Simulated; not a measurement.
# C4H7NSSi: results and run times by method

C4H7NSSi (SMILES NC1=CC=C(S)[SiH2]1) has 14 atoms, and is taken here as neutral and with spin multiplicity 1. A run at the r²SCAN-D4/def2-SVP level (141 basis functions) finished in 11 s, on 2 threads of an Intel Xeon at 2.5 GHz (Skylake/Cascade Lake).

Neighbour distances include: C–S 1.76 Å, Si–C 1.89 Å, C–N 1.38 Å, C–C 1.35 to 1.44 Å. Single points, run with an electronic-structure code. Hardware for each run: 2 threads of an Intel Xeon at 2.5 GHz (Skylake/Cascade Lake).
- r²SCAN-D4 (def2-SVP, 141 functions; no search from other starts): 11 s; energy −898.49049 hartree, HOMO–LUMO gap 2.45 eV
- HF (STO-3G, 50 functions): 1.8 s; energy −886.15704 hartree

No cost ratio is given, since the runs differ in settings.

The r²SCAN-D4/def2-SVP run was launched with `dft run input.yaml --threads 2 --pin off --max-ram 5220MiB --events-out events.jsonl --progress --plain --runs-dir runs`.

Each time is the wall time of a single run on a host shared with other jobs, which makes it rough. The times of the program are those of a development build of December 2026. Unless noted, its times include a search for a lower state from other starts. The results hold for the settings shown, and need not be converged.
